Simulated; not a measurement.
# How long does r²SCAN take for K2NaAlF6?

The system is a crystal of composition K2NaAlF6. A relaxation of cell and atoms at the r²SCAN level (10 atoms, 5×5×5 k mesh) needed 55 s, on 2 threads of an Intel Xeon Platinum 8375C (Ice Lake), building on an earlier run.

Starting cell: 10 atoms, space group Fm-3m, edges of 5.949 Å, angles of 60°, 14.89 Å³ per atom. Relaxation of cell and atoms, computed with an electronic-structure code. Further output: DOS, Bader charges, populations and fields on a grid. Settings: plane waves to 500 eV with PAW; a 5×5×5 k mesh; no spin polarisation; started from an earlier run. r²SCAN took 55 s on 2 threads of an Intel Xeon Platinum 8375C (Ice Lake). Result: relaxed volume 13.20 Å³/atom, gap 8.20 eV.

Another cell: 10 atoms, space group Fm-3m, edges of 5.750 Å, angles of 60°, 13.44 Å³ per atom. Single point with forces, stress and fields on a grid, run with an electronic-structure code. Settings: plane waves to 420 eV with PAW; a 4×4×4 k mesh; no spin polarisation. PBE took 5.4 s on 1 thread of an AMD EPYC 7R43 (Zen 3). Result: gap 7.16 eV, pressure 3.4 GPa, largest force 0.380 eV/Å.

The r²SCAN run was launched with `dft run input.yaml --threads 2 --pin off --max-ram 3584MiB --backend cpu --events-out ev --progress --plain --runs-dir out`.

Each time is the wall time of a single run on a shared host, where other jobs can slow it. The program was a development build of December 2026, and later builds may differ in speed. Gaps are read on the k mesh, which can miss the band edges. Results belong to these settings; their convergence is not shown here.
